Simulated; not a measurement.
# C2H7BBrGa: results and run times by method

C2H7BBrGa (SMILES B[CH]1[Br+][GaH-]1[CH3]) has 12 atoms, and is taken here as neutral and with spin multiplicity 1. A run at the CCSD(T)/def2-SVP level (141 basis functions) finished in 14 s, on 2 threads of an Intel Xeon 6975P-C (Granite Rapids). Every run below took under a minute.

Neighbour distances include: Ga–Br 2.71 Å, C–Br 1.98 Å, Ga–C 1.96 to 2.06 Å, B–C 1.49 Å. Single points, computed with an electronic-structure code. Each run used 2 threads of an Intel Xeon 6975P-C (Granite Rapids).
- MP2 (def2-TZVPP, 287 functions; 21 frozen orbitals): 8.4 s; energy −4601.14802 hartree, correlation energy −0.97002 hartree
- CCSD(T) (def2-SVP, 141 functions; 21 frozen orbitals): 14 s; energy −4600.38496 hartree, correlation energy −0.88751 hartree

No cost ratio is given, since the runs differ in settings.

Another geometry was used too. Neighbour distances include: Ga–Br 2.95 Å, C–Br 1.97 Å, Ga–C 2.04 to 2.11 Å, B–C 1.51 Å. Single point, computed with an electronic-structure code. Settings: def2-SVP (141 functions); no search from other starts. r²SCAN-D4 took 1.6 s on 2 threads of an Intel Xeon 6975P-C (Granite Rapids). Result: energy −4603.52595 hartree, HOMO–LUMO gap 3.41 eV.

The CCSD(T)/def2-SVP run was launched with `dft run input.yaml --threads 2 --pin off --max-ram 5220MiB --events-out events.jsonl --progress --plain --runs-dir runs`.

Times are wall-clock times, each measured once on a host shared with other jobs, which makes it rough. The program was a development build of December 2026, and later builds may differ in speed. Unless noted, its times include a search for a lower state from other starts. The results hold for the settings shown, and need not be converged.
